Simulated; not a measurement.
# How long does r²SCAN take for HgH8?

The system is a crystal of composition HgH8. A run at the r²SCAN level (9 atoms, 4×4×6 k mesh) finished in 67 s, on 4 threads of an Arm Neoverse V2. Every run below took under five minutes.

Cell: 9 atoms, space group Cm, edges of 7.072, 7.072 and 4.785 Å, angles of 105.2°, 105.2° and 67.8°, 23.35 Å³ per atom. Single points with forces and stress, run with an electronic-structure code. Settings: no spin polarisation. Hardware for each run: 4 threads of an Arm Neoverse V2.
- PBE (plane waves to 420 eV with PAW; 4×4×4 mesh): 1.6 s; gap 4.55 eV, pressure 0.0 GPa, largest force 0.012 eV/Å
- r²SCAN (plane waves to 500 eV with PAW; 4×4×6 mesh; also bands on a path, DOS, Bader charges, populations and fields on a grid): 67 s; gap 4.92 eV, pressure −0.3 GPa, largest force 0.313 eV/Å

No ratio is drawn from the two times, since the runs differ in settings.

The r²SCAN run was launched with `dft run input.yaml --threads 4 --pin off --max-ram 8192MiB --backend cpu --events-out ev --progress --plain --runs-dir out`.

Times are wall-clock times, each measured once on a host shared with other jobs, which makes it rough. The times of the program are those of a development build of December 2026. Gaps are read on the k mesh, which can miss the band edges. Results belong to these settings; their convergence is not shown here.
